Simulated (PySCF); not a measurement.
# The cost of calculations on C5H12S2

C5H12S2 (SMILES CSCC(C)SC) has 19 atoms, and is taken here as neutral and with spin multiplicity 1. An NMR calculation at the B97-2/pcSseg-1 level (193 basis functions) needed 66 s in PySCF, on 1 thread of an AMD EPYC. Every run below took under five minutes.

Neighbour distances: C–S 1.81 to 1.84 Å, C–C 1.52 Å, C–H 1.08 to 1.09 Å. NMR calculations, computed with PySCF 2.14.0 (with in-house routines). Settings: pcSseg-1 (193 functions); density fitting. Each run used 1 thread of an AMD EPYC.
- revPBE (continuum solvent, dichloromethane): 58 s; mean C shielding 153.9 ppm, mean H shielding 29.54 ppm, HOMO–LUMO gap 5.10 eV
- B97-2 (continuum solvent, dimethylsulfoxide; also field gradients): 66 s; mean C shielding 158.3 ppm, mean H shielding 29.61 ppm, HOMO–LUMO gap 7.02 eV

No ratio is drawn from the two times, since the runs differ in settings.

Times are wall-clock times, each measured once on a host shared with other jobs, which makes it rough. Results belong to these settings; their convergence is not shown here.
